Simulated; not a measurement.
# Timings for C2H7InO: PBE, CCSD(T) and more

C2H7InO (SMILES [CH3][InH][CH2]O) has 11 atoms, and is taken here as neutral and with spin multiplicity 1. A run at the CCSD(T)/def2-TZVPP level (241 basis functions) needed 3.7 min, on 4 threads of an Arm Neoverse V1. Every run below took under five minutes.

Neighbour distances include: In–C 2.16 to 2.19 Å, C–O 1.42 Å, In–H 1.73 Å, O–H 0.96 Å. Single points, computed with an electronic-structure code. Settings: core potential. Each run used 4 threads of an Arm Neoverse V1.

| Method | Basis | Energy (hartree) | Correlation energy (hartree) | HOMO–LUMO gap (eV) | Dipole (D) | Wall time | Notes |
| --- | --- | --- | --- | --- | --- | --- | --- |
| PBE-D4 | def2-TZVPP (241 functions) | −345.61325 | – | 3.10 | 1.25 | 2.7 s | also forces |
| r²SCAN-D4 | def2-TZVPP (241 functions) | −345.78394 | – | 3.60 | 1.29 | 5.0 s | also forces |
| B3LYP-D4 | def2-TZVPP (241 functions) | −345.88856 | – | 4.59 | 1.33 | 5.5 s | also forces |
| PBE0-D4 | def2-TZVPP (241 functions) | −345.62530 | – | 5.08 | – | 3.0 s |  |
| ωB97X-V | def2-TZVPP (241 functions) | −345.73213 | – | 9.10 | – | 8.5 s |  |
| B2PLYP | def2-TZVPP (241 functions) | −345.45764 | – | – | – | 6.0 s | 7 frozen orbitals |
| MP2 | def2-QZVPP (463 functions) | −345.02896 | −1.12570 | – | – | 23 s | 7 frozen orbitals |
| CCSD(T) | def2-TZVPP (241 functions) | −344.84939 | −0.95511 | – | – | 3.7 min | 7 frozen orbitals |

At the same numerical settings on the same kind of machine, r²SCAN-D4/def2-TZVPP took about 1.9 times as long as PBE-D4/def2-TZVPP, and B3LYP-D4/def2-TZVPP about 2.1 times. No ratio to PBE-D4/def2-TZVPP is drawn for the other higher levels, since the runs differ in settings.

The CCSD(T)/def2-TZVPP run was launched with `dft run in.yaml --threads 4 --pin off --events-out ev --progress --plain --max-ram 10444MiB`.

Times are wall-clock times, each measured once on a shared host, where other jobs can slow it. The program was a development build of December 2026, and later builds may differ in speed. Unless noted, its times include a search for a lower state from other starts. Results belong to these settings; their convergence is not shown here.
